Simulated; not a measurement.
# C2H7BrGaN: results and run times by method

C2H7BrGaN (SMILES [CH3][Ga]([Br])[CH2]N) has 12 atoms, and is taken here as neutral and with spin multiplicity 1. A run at the CCSD(T)/def2-SVP level (141 basis functions) took 1.7 min, on 2 threads of an AMD EPYC 7R43 (Zen 3). Every run below took under five minutes.

Neighbour distances include: Ga–Br 2.33 Å, Ga–C 1.96 to 2.00 Å, C–N 1.45 Å, N–H 1.02 Å. Single points, computed with an electronic-structure code. Each one ran with 2 threads of an AMD EPYC 7R43 (Zen 3).

| Method | Basis | Energy (hartree) | Correlation energy (hartree) | Wall time | Notes |
| --- | --- | --- | --- | --- | --- |
| MP2 | def2-TZVPP (287 functions) | −4631.10594 | −1.07167 | 21 s | 21 frozen orbitals |
| CCSD(T) | def2-SVP (141 functions) | −4630.27802 | −0.96140 | 1.7 min | 21 frozen orbitals |

No ratio is drawn from the two times, since the runs differ in settings.

Another geometry was used too. Neighbour distances include: Ga–Br 2.33 Å, Ga–C 2.07 to 2.13 Å, C–N 1.44 Å, N–H 1.01 Å. Single point, run with an electronic-structure code. Settings: def2-SVP (141 functions); no search from other starts. r²SCAN-D4 took 5.4 s on 2 threads of an AMD EPYC 7R43 (Zen 3). Result: energy −4633.47925 hartree, HOMO–LUMO gap 3.38 eV.

The CCSD(T)/def2-SVP run was launched with `dft run input.yaml --threads 2 --pin off --max-ram 5220MiB --events-out events.jsonl --progress --plain --runs-dir runs`.

Times are wall-clock times, each measured once on a host shared with other jobs, which makes it rough. The program was a development build of December 2026, and later builds may differ in speed. Unless noted, its times include a search for a lower state from other starts. Results belong to these settings; their convergence is not shown here.
